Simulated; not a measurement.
# Timings for AlSiH4OF: r²SCAN, CCSD(T) and more

AlSiH4OF (SMILES F[SiH2][O][AlH2]) has 8 atoms, and is taken here as neutral and with spin multiplicity 1. A run at the CCSD(T)/def2-TZVP level (160 basis functions) finished in 24 s, on 2 threads of an Arm Neoverse V1. Every run below took under a minute.

Neighbour distances include: Si–F 1.64 Å, Si–O 1.65 Å, Al–O 1.72 Å, Si–H 1.50 Å. Single points, computed with an electronic-structure code. Hardware for each run: 2 threads of an Arm Neoverse V1.

| Method | Basis | Energy (hartree) | Correlation energy (hartree) | HOMO–LUMO gap (eV) | Dipole (D) | Wall time | Notes |
| --- | --- | --- | --- | --- | --- | --- | --- |
| PBE0 | def2-TZVPD (202 functions) | −709.22443 | – | 7.20 | 1.51 | 5.7 s | also forces |
| CCSD(T) | def2-TZVP (160 functions) | −708.47602 | −0.72577 | – | – | 24 s | 12 frozen orbitals |

No ratio is drawn from the two times, since the runs differ in settings.

Another geometry was used too. Neighbour distances include: Si–F 1.60 Å, Si–O 1.63 Å, Al–O 1.67 Å, Si–H 1.45 Å. Single point, run with an electronic-structure code. Settings: def2-SVP (84 functions); no search from other starts. r²SCAN-D4 took 1.4 s on 2 threads of an Arm Neoverse V1. Result: energy −709.08917 hartree.

The CCSD(T)/def2-TZVP run was launched with `dft run input.yaml --threads 2 --pin off --max-ram 4350MiB --events-out events.jsonl --progress --plain --runs-dir runs`.

Times are wall-clock times, each measured once on a host shared with other jobs, which makes it rough. The program was a development build of December 2026, and later builds may differ in speed. Unless noted, its times include a search for a lower state from other starts. The results hold for the settings shown, and need not be converged.
